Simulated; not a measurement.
# NiAl: results and run times by method

NiAl has 2 atoms, and is taken here with a charge of +1 and with spin multiplicity 3, which need not be its ground state. A run at the PBE0-D4/def2-SVP level (49 basis functions) took 2.3 s, on 2 threads of a virtual AMD Turin (Zen 5). Every run below took under a minute.

Neighbour distances: Ni–Al 2.42 Å. Single points, run with an electronic-structure code. Settings: unrestricted. Each run used 2 threads of a virtual AMD Turin (Zen 5).

| Method | Basis | Energy (hartree) | Wall time | Notes |
| --- | --- | --- | --- | --- |
| LDA | def2-TZVPP | −1746.76074 | 6.2 s |  |
| PBE-D4 | def2-TZVPP | −1750.10846 | 12 s |  |
| r²SCAN-D4 | def2-TZVPP | −1750.42628 | 33 s |  |
| B3LYP-D4 | def2-TZVPP | −1750.54797 | 8.7 s |  |
| PBE0-D4 | def2-SVP (49 functions) | −1749.80660 | 2.3 s |  |
| ωB97M-V | def2-TZVPP | −1750.37850 | 15 s |  |
| B2PLYP | def2-TZVPP | −1750.18892 | 11 s | 10 frozen orbitals |

No ratio to PBE-D4/def2-TZVPP is drawn for the higher levels, because of different settings or searches for a lower state.

The PBE0-D4/def2-SVP run was launched with `dft run input.yaml --threads 2 --pin off --max-ram 5120MiB --backend cpu --events-out ev --progress --plain --runs-dir out`.

Each time is the wall time of a single run on a host shared with other jobs, which makes it rough. The times of the program are those of a development build of December 2026. Unless noted, its times include a search for a lower state from other starts. Results belong to these settings; their convergence is not shown here.
